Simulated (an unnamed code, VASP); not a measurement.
What r²SCAN cost for Cs2NaYbCl6

The system is a crystal of composition Cs2NaYbCl6. A relaxation of cell and atoms at the r²SCAN level (10 atoms, 4×4×4 k mesh) needed 2.2 min in the unnamed code, on 2 threads of an Arm Neoverse V1, building on an earlier run.

Starting cell: 10 atoms, space group Fm-3m, edges of 7.479 Å, angles of 60°, 29.58 Å³ per atom. Relaxation of cell and atoms, run with the unnamed code. Further output: DOS, Bader charges, populations and fields on a grid. Settings: plane waves to 500 eV with PAW; a 4×4×4 k mesh; no spin polarisation; started from an earlier run. r²SCAN took 2.2 min on 2 threads of an Arm Neoverse V1. Result: relaxed volume 30.55 Å³/atom, no gap.

Another cell: 10 atoms, space group Fm-3m, edges of 7.319 Å, angles of 60°, 27.72 Å³ per atom. Single point with forces and stress, computed with VASP 6.6.1. Settings: plane waves to 600 eV with PAW (Cl, Cs_sv, Na_pv, Yb); a 4×4×4 k mesh; no spin polarisation; LDA. Result: no gap, pressure 0.1 GPa, largest force 0.028 eV/Å.

The r²SCAN run was launched with:
    dft run input.yaml --threads 2 --pin off --max-ram 3584MiB --backend cpu --events-out ev --progress --plain --runs-dir out

Each time is the wall time of a single run on a shared host, where other jobs can slow it. The times of the unnamed code are those of a development build of December 2026. Results belong to these settings; their convergence is not shown here.
